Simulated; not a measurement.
C36H20MnN4 at 7 levels of theory: results, times and hardware

C36H20MnN4 has 61 atoms, and is taken here as neutral and with spin multiplicity 4, which need not be its ground state. A run at the RPA@PBE/def2-SVP level (691 basis functions) needed 28 s, on one NVIDIA H100 GPU and 4 threads of an AMD EPYC 7R13 (Zen 3), building on an earlier run.

Neighbour distances: Mn–N 2.01 to 2.04 Å, C–N 1.39 Å, C–C 1.38 to 1.45 Å, C–H 1.10 Å. Single points, computed with an electronic-structure code. Settings: unrestricted; no search from other starts. Hardware for each run: one NVIDIA H100 GPU and 4 threads of an AMD EPYC 7R13 (Zen 3).

Method     Basis                       Energy (hartree)  Correlation energy (hartree)  Wall time  Notes
PBE-D4     def2-TZVP (1405 functions)  −2752.56234       –                             39 s       density fitting; started from an earlier run; also forces
r²SCAN-D4  def2-TZVP (1405 functions)  −2753.79864       –                             51 s       density fitting; started from an earlier run
HF         6-31G (427 functions)       −2741.96331       –                             14 s       density fitting
B3LYP-D4   def2-TZVP (1405 functions)  −2754.83391       –                             82 s       density fitting; started from an earlier run
PBE0-D4    def2-TZVP (1405 functions)  −2752.63593       –                             1.8 min    density fitting; started from an earlier run
MP2        def2-SVP (691 functions)    −2746.63090       −5.29219                      39 s       45 frozen orbitals; started from an earlier run
RPA@PBE    def2-SVP (691 functions)    −2749.43206       −8.55520                      28 s       45 frozen orbitals; started from an earlier run

No ratio to PBE-D4/def2-TZVP is drawn for the higher levels, since the runs differ in settings. ⟨S²⟩ of the unrestricted determinant reaches 7.81, against 3.75 for a pure spin state.

The RPA@PBE/def2-SVP run was launched with:
    dft run in.yaml --threads 4 --pin off --events-out ev --progress --plain --max-ram 46080MiB --backend cuda --devices 0, --max-vram 37GiB

Each time is the wall time of a single run on a host shared with other jobs, which makes it rough. Other jobs may have used the GPU too. The program was a development build of December 2026, and later builds may differ in speed. The results hold for the settings shown, and need not be converged.
